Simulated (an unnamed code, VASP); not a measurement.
# Re9: results and run times by method

The system is a slab of composition Re9. A run at the r²SCAN level (9 atoms, 9×9×1 k mesh) finished in 43 min in VASP, with 1 MPI rank on an Intel Xeon.

Cell: 9 atoms, edges of 4.911, 4.911 and 21.352 Å, angles of 90°, 90° and 120°. Single point with forces and stress, run with VASP 6.6.1. Settings: plane waves to 580 eV with PAW (Re); a 9×9×1 k mesh; no spin polarisation. r²SCAN took 43 min with 1 MPI rank on an Intel Xeon. Result: no gap, largest force 0.028 eV/Å.

The time of r²SCAN includes a first step with PBE, which took 15 min.

Another structure of this composition: 9 atoms, edges of 4.917, 4.917 and 21.638 Å, angles of 90°, 90° and 120°. Single point with forces and fields on a grid, run with the unnamed code. Settings: plane waves to 420 eV with PAW (an earlier set); a 9×9×1 k mesh; no spin polarisation; PBEsol. Result: no gap, largest force 0.117 eV/Å.

Each step of the r²SCAN run was launched with `mpirun -np 1 vasp_std > vasp.out`.

Times are wall-clock times, each measured once on a shared host, where other jobs can slow it. The results hold for the settings shown, and need not be converged.
